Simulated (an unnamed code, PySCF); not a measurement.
# Timings for C4H6F4S: r²SCAN, CCSD(T) and more

C4H6F4S (SMILES CC(F)SCC(F)(F)F) has 15 atoms, and is taken here as neutral and with spin multiplicity 1. A run at the CCSD(T)/def2-SVP level (160 basis functions) took 98 s in the unnamed code, on 4 threads of an Arm Neoverse V1.

Neighbour distances: C–S 1.80 to 1.82 Å, C–F 1.33 to 1.38 Å, C–C 1.51 Å, C–H 1.10 Å. Single points, run with the unnamed code. Each one ran with 4 threads of an Arm Neoverse V1.
- MP2 (def2-TZVPP, 374 functions; 13 frozen orbitals): 15 s; energy −952.34892 hartree, correlation energy −1.83550 hartree
- CCSD(T) (def2-SVP, 160 functions; 13 frozen orbitals): 98 s; energy −951.20955 hartree, correlation energy −1.50935 hartree

No cost ratio is given, since the runs differ in settings.

Another geometry was used too. Neighbour distances: C–S 1.82 to 1.84 Å, C–F 1.34 to 1.37 Å, C–C 1.51 to 1.52 Å, C–H 1.09 to 1.10 Å. NMR calculation, computed with PySCF 2.14.0 (with in-house routines). Settings: pcSseg-1 (190 functions); density fitting; PBE0. Result: mean C shielding 112.2 ppm, mean H shielding 28.68 ppm, HOMO–LUMO gap 7.70 eV.

Another geometry was used too. Neighbour distances: C–S 1.82 to 1.84 Å, C–F 1.34 to 1.37 Å, C–C 1.51 to 1.52 Å, C–H 1.09 Å. Single point, run with the unnamed code. Settings: def2-SVP (160 functions); no search from other starts. r²SCAN-D4 took 2.7 s on 4 threads of an Arm Neoverse V1. Result: energy −952.78409 hartree.

The CCSD(T)/def2-SVP run was launched with `dft run input.yaml --threads 4 --pin off --max-ram 7830MiB --events-out events.jsonl --progress --plain --runs-dir runs`.

Each time is the wall time of a single run on a host shared with other jobs, which makes it rough. The times of the unnamed code are those of a development build of December 2026. Unless noted, its times include a search for a lower state from other starts. Results belong to these settings; their convergence is not shown here.
